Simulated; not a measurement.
# The cost of calculations on In2PF3

In2PF3 has 6 atoms, and is taken here as neutral and with spin multiplicity 3, which need not be its ground state. A run at the PBE0-D4/def2-TZVP level (230 basis functions) took 11 s, on 4 threads of an Arm Neoverse V2. Every run below took under a minute.

Neighbour distances: In–In 3.09 Å, In–P 2.41 Å, In–F 1.94 to 2.16 Å. Single points, computed with an electronic-structure code. Settings: def2-TZVP (230 functions); unrestricted; no search from other starts; core potential. Each one ran with 4 threads of an Arm Neoverse V2.

| Method | Energy (hartree) | Wall time | Notes |
| --- | --- | --- | --- |
| PBE-D4 | −1020.94908 | 4.4 s | started from an earlier run |
| r²SCAN-D4 | −1021.36722 | 12 s | started from an earlier run |
| PBE0-D4 | −1020.95262 | 11 s |  |

No ratio to PBE-D4 is drawn for r²SCAN-D4 or PBE0-D4, because of different settings or a start from an earlier run.

The PBE0-D4 run was launched with `dft run in.yaml --threads 4 --pin off --events-out ev --progress --plain --max-ram 4787MiB`.

Each time is the wall time of a single run on a host shared with other jobs, which makes it rough. The program was a development build of December 2026, and later builds may differ in speed. The results hold for the settings shown, and need not be converged.
